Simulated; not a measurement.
# The cost of calculations on ScAl2N3

The system is a crystal of composition ScAl2N3. A run at the r²SCAN level (6 atoms, 12×12×4 k mesh) took 5.8 s, on 1 thread of an Intel Xeon 6975P-C (Granite Rapids).

Cell: 6 atoms, space group P-3m1, edges of 2.997, 2.997 and 7.307 Å, angles of 90°, 90° and 120°, 9.47 Å³ per atom. Single points with forces and stress, run with an electronic-structure code. Settings: a 12×12×4 k mesh; no spin polarisation. Each one ran with 1 thread of an Intel Xeon 6975P-C (Granite Rapids).
- PBE (plane waves to 420 eV with PAW; also bands on a path, DOS, Bader charges, populations and fields on a grid): 47 s; gap 1.07 eV, pressure 0.0 GPa, largest force 0.003 eV/Å
- r²SCAN (plane waves to 500 eV with PAW): 5.8 s; gap 1.48 eV, pressure −4.5 GPa, largest force 0.054 eV/Å

No cost ratio is given, since the runs differ in settings.

The r²SCAN run was launched with `dft run input.yaml --threads 1 --pin off --max-ram 2560MiB --backend cpu --events-out ev --progress --plain --runs-dir out`.

Each time is the wall time of a single run on a host shared with other jobs, which makes it rough. The times of the program are those of a development build of December 2026. Gaps are read on the k mesh, which can miss the band edges. Results belong to these settings; their convergence is not shown here.
